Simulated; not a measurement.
# C2H3AlSi: results and run times by method

C2H3AlSi has 7 atoms, and is taken here as neutral and with spin multiplicity 1. A run at the CCSD(T)/def2-TZVPP level (188 basis functions) finished in 34 s, on 2 threads of an Arm Neoverse V1. Every run below took under a minute.

Neighbour distances include: Al–Si 2.40 Å, Si–C 1.79 Å, Al–C 1.96 to 2.06 Å, C–C 1.51 Å. Single points, computed with an electronic-structure code. Settings: def2-TZVPP (188 functions). Each run used 2 threads of an Arm Neoverse V1.
- PBE-D4: 2.2 s; energy −609.52023 hartree
- r²SCAN-D4: 5.0 s; energy −609.79353 hartree
- B3LYP-D4: 2.8 s; energy −609.94436 hartree
- PBE0-D4: 3.2 s; energy −609.56757 hartree, HOMO–LUMO gap 4.21 eV
- ωB97M-V: 10 s; energy −609.82364 hartree
- CCSD(T) (12 frozen orbitals): 34 s; energy −608.83172 hartree, correlation energy −0.57353 hartree

With matching settings and hardware, r²SCAN-D4 took about 2.2 times as long as PBE-D4, ωB97M-V about 4.5 times and CCSD(T) about 15 times.

The CCSD(T) run was launched with `dft run in.yaml --threads 2 --pin off --events-out ev --progress --plain --max-ram 4352MiB`.

Times are wall-clock times, each measured once on a shared host, where other jobs can slow it. The times of the program are those of a development build of December 2026. Unless noted, its times include a search for a lower state from other starts. The results hold for the settings shown, and need not be converged.
